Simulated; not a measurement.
# How long does r²SCAN take for C2H9AlN2?

C2H9AlN2 has 14 atoms, and is taken here as neutral and with spin multiplicity 1. A run at the r²SCAN-D4/def2-SVP level (119 basis functions) needed 1.1 s, on 2 threads of an Intel Xeon 6975P-C (Granite Rapids). Every run below took under ten seconds.

Neighbour distances include: Al–N 2.02 Å, Al–C 1.99 to 2.02 Å, C–N 1.49 to 1.53 Å, Al–H 1.55 Å. Single points, run with an electronic-structure code. Each one ran with 2 threads of an Intel Xeon 6975P-C (Granite Rapids).
- r²SCAN-D4 (def2-SVP, 119 functions; no search from other starts): 1.1 s; energy −433.16969 hartree, HOMO–LUMO gap 4.36 eV
- HF (STO-3G, 38 functions): 0.14 s; energy −426.52366 hartree

No ratio is drawn from the two times, since the runs differ in settings.

The r²SCAN-D4/def2-SVP run was launched with `dft run input.yaml --threads 2 --pin off --max-ram 5220MiB --events-out events.jsonl --progress --plain --runs-dir runs`.

Times are wall-clock times, each measured once on a host shared with other jobs, which makes it rough. The program was a development build of December 2026, and later builds may differ in speed. Unless noted, its times include a search for a lower state from other starts. Results belong to these settings; their convergence is not shown here.
